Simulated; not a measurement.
# What r²SCAN and CCSD(T) cost for C7H5Br

C7H5Br (SMILES C#CC1=CC(Br)=CC1) has 13 atoms, and is taken here as neutral and with spin multiplicity 1. A run at the CCSD(T)/def2-SVP level (155 basis functions) finished in 92 s, on 2 threads of an Arm Neoverse V2. Every run below took under five minutes.

Neighbour distances: C–Br 1.89 Å, C–C 1.22 to 1.52 Å, C–H 1.07 to 1.11 Å. Single points, computed with an electronic-structure code. Hardware for each run: 2 threads of an Arm Neoverse V2.
- MP2 (def2-TZVPP, 335 functions; 16 frozen orbitals): 22 s; energy −2841.76336 hartree, correlation energy −1.36736 hartree
- CCSD(T) (def2-SVP, 155 functions; 16 frozen orbitals): 92 s; energy −2841.00851 hartree, correlation energy −1.22285 hartree

No ratio is drawn from the two times, since the runs differ in settings.

Another geometry was used too. Neighbour distances: C–Br 1.89 Å, C–C 1.20 to 1.50 Å, C–H 1.05 to 1.09 Å. Single point, run with an electronic-structure code. Settings: def2-SVP (155 functions); no search from other starts. r²SCAN-D4 took 3.3 s on 2 threads of an Arm Neoverse V2. Result: energy −2843.13033 hartree, HOMO–LUMO gap 3.33 eV.

The CCSD(T)/def2-SVP run was launched with `dft run input.yaml --threads 2 --pin off --max-ram 5220MiB --events-out events.jsonl --progress --plain --runs-dir runs`.

Each time is the wall time of a single run on a host shared with other jobs, which makes it rough. The program was a development build of December 2026, and later builds may differ in speed. Unless noted, its times include a search for a lower state from other starts. The results hold for the settings shown, and need not be converged.
